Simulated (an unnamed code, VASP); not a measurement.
The cost of calculations on MgGeSb2

The system is a crystal of composition MgGeSb2. A relaxation of cell and atoms at the r²SCAN+rVV10 level (8 atoms, 6×4×4 k mesh) needed 2.6 min in the unnamed code, on 2 threads of an AMD EPYC 7R13 (Zen 3).

Starting cell: 8 atoms, space group Pmc2_1, edges of 4.371, 7.802 and 7.318 Å, angles of 90°, 31.20 Å³ per atom. Relaxation of cell and atoms, computed with the unnamed code. Settings: plane waves to 500 eV with PAW; a 6×4×4 k mesh; no spin polarisation. r²SCAN+rVV10 took 2.6 min on 2 threads of an AMD EPYC 7R13 (Zen 3). Result: relaxed volume 31.15 Å³/atom, no gap.

The cell is the same as at the start above. Single point with forces and stress, computed with VASP 6.6.1. Settings: plane waves to 600 eV with PAW (Ge_d, Mg, Sb); a 6×4×4 k mesh; no spin polarisation; PBEsol. Result: no gap, pressure 0.1 GPa, largest force 0.013 eV/Å.

The r²SCAN+rVV10 run was launched with:
    dft run input.yaml --threads 2 --pin off --max-ram 20275MiB --backend cpu --events-out ev --progress --plain --runs-dir out

Times are wall-clock times, each measured once on a shared host, where other jobs can slow it. The times of the unnamed code are those of a development build of December 2026. The results hold for the settings shown, and need not be converged.
